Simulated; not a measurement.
# The cost of calculations on C3H2F

C3H2F (SMILES [CH2+]C#CF) has 6 atoms, and is taken here with a charge of +1 and with spin multiplicity 1. A run at the CCSD(T)/def2-TZVPP level (152 basis functions) finished in 24 s, on 2 threads of an Arm Neoverse V1. Every run below took under a minute.

Neighbour distances: C–F 1.22 Å, C–C 1.22 to 1.34 Å, C–H 1.09 Å. Single points, run with an electronic-structure code. Settings: def2-TZVPP (152 functions). Hardware for each run: 2 threads of an Arm Neoverse V1.
- PBE-D4: 1.2 s; energy −214.75792 hartree
- r²SCAN-D4: 2.5 s; energy −214.88242 hartree
- B3LYP-D4: 1.6 s; energy −215.00137 hartree
- PBE0-D4: 1.6 s; energy −214.75490 hartree, HOMO–LUMO gap 4.39 eV
- ωB97M-V: 5.5 s; energy −214.92212 hartree
- CCSD(T) (4 frozen orbitals): 24 s; energy −214.58157 hartree, correlation energy −0.71816 hartree

With matching settings and hardware, r²SCAN-D4 took about 2.0 times as long as PBE-D4, ωB97M-V about 4.4 times and CCSD(T) about 19 times.

The CCSD(T) run was launched with `dft run in.yaml --threads 2 --pin off --events-out ev --progress --plain --max-ram 4352MiB`.

Each time is the wall time of a single run on a host shared with other jobs, which makes it rough. The program was a development build of December 2026, and later builds may differ in speed. Unless noted, its times include a search for a lower state from other starts. Results belong to these settings; their convergence is not shown here.
